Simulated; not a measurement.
# What PBE and r²SCAN cost for Ca2Nb2O7

The system is a periodic cell of composition Ca2Nb2O7. A run at the r²SCAN level (22 atoms, 4×4×4 k mesh) took 38 s, on 1 thread of an Intel Xeon 6975P-C (Granite Rapids).

Cell: 22 atoms, space group Fd-3m, edges of 7.484 Å, angles of 60°, 13.47 Å³ per atom. Single points with forces, stress, populations, fields on a grid and field gradients, computed with an electronic-structure code. Settings: a 4×4×4 k mesh; no spin polarisation. Each run used 1 thread of an Intel Xeon 6975P-C (Granite Rapids).

| Method | Basis | Gap (eV) | Pressure (GPa) | Largest force (eV/Å) | Wall time |
| --- | --- | --- | --- | --- | --- |
| PBE | PAW, 420 eV | 1.51 | −3.9 | 0.288 | 20 s |
| r²SCAN | PAW, 500 eV | 1.78 | −7.6 | 0.383 | 38 s |

No ratio is drawn from the two times, since the runs differ in settings.

The r²SCAN run was launched with `dft run input.yaml --threads 1 --pin off --max-ram 2560MiB --backend cpu --events-out ev --progress --plain --runs-dir out`.

Each time is the wall time of a single run on a host shared with other jobs, which makes it rough. The times of the program are those of a development build of December 2026. Gaps are read on the k mesh, which can miss the band edges. Results belong to these settings; their convergence is not shown here.
